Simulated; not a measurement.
# How long does RPA@PBE take for Li21?

Li21 has 21 atoms, and is taken here with a charge of +1 and with spin multiplicity 1. A run at the RPA@PBE/def2-TZVP level (294 basis functions) needed 30 s, on 4 threads of an Arm Neoverse V1, building on an earlier run. Every run below took under a minute.

Neighbour distances: Li–Li 2.61 to 3.19 Å. Single points, computed with an electronic-structure code. Settings: def2-TZVP (294 functions); no search from other starts; started from an earlier run. Each run used 4 threads of an Arm Neoverse V1.

| Method | Energy (hartree) | Correlation energy (hartree) | HOMO–LUMO gap (eV) | Wall time | Notes |
| --- | --- | --- | --- | --- | --- |
| PBE | −157.45136 | – | 0.82 | 11 s | also forces |
| r²SCAN | −157.79580 | – | 0.91 | 19 s |  |
| HF | −156.31670 | – | 4.21 | 6.5 s |  |
| PBE0 | −157.52899 | – | 1.65 | 11 s |  |
| ωB97X-V | −157.75826 | – | 4.11 | 43 s |  |
| B2PLYP | −157.70175 | – | – | 25 s | no frozen orbitals |
| MP2 | −157.33267 | −1.01597 | – | 13 s | no frozen orbitals |
| RPA@PBE | −158.29783 | −2.04052 | – | 30 s | no frozen orbitals |

No ratio to PBE is drawn for the higher levels, since the runs differ in settings.

The RPA@PBE run was launched with `dft run in.yaml --threads 4 --pin off --events-out ev --progress --plain --max-ram 4787MiB`.

Times are wall-clock times, each measured once on a shared host, where other jobs can slow it. The times of the program are those of a development build of December 2026. The results hold for the settings shown, and need not be converged.
